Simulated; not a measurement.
# The cost of calculations on CH3FOS

CH3FOS (SMILES O=CF.S) has 7 atoms, and is taken here as neutral and with spin multiplicity 1. A run at the r²SCAN-D4/def2-SVP level (75 basis functions) needed 1.6 s, on 1 thread of an Arm Neoverse V2.

Neighbour distances: C–F 1.35 Å, C–O 1.17 Å, S–H 1.33 Å, C–H 1.10 Å. No bond of normal length joins CHFO and H2S, which come within 2.90 Å. Single points, run with an electronic-structure code. Each one ran with 1 thread of an Arm Neoverse V2.
- r²SCAN-D4 (def2-SVP, 75 functions; no search from other starts): 1.6 s; energy −612.74002 hartree
- HF (STO-3G, 27 functions): 0.12 s; energy −604.13698 hartree

No ratio is drawn from the two times, since the runs differ in settings.

The r²SCAN-D4/def2-SVP run was launched with `dft run input.yaml --threads 1 --pin off --max-ram 2610MiB --events-out events.jsonl --progress --plain --runs-dir runs`.

Times are wall-clock times, each measured once on a host shared with other jobs, which makes it rough. The program was a development build of December 2026, and later builds may differ in speed. Unless noted, its times include a search for a lower state from other starts. The results hold for the settings shown, and need not be converged.
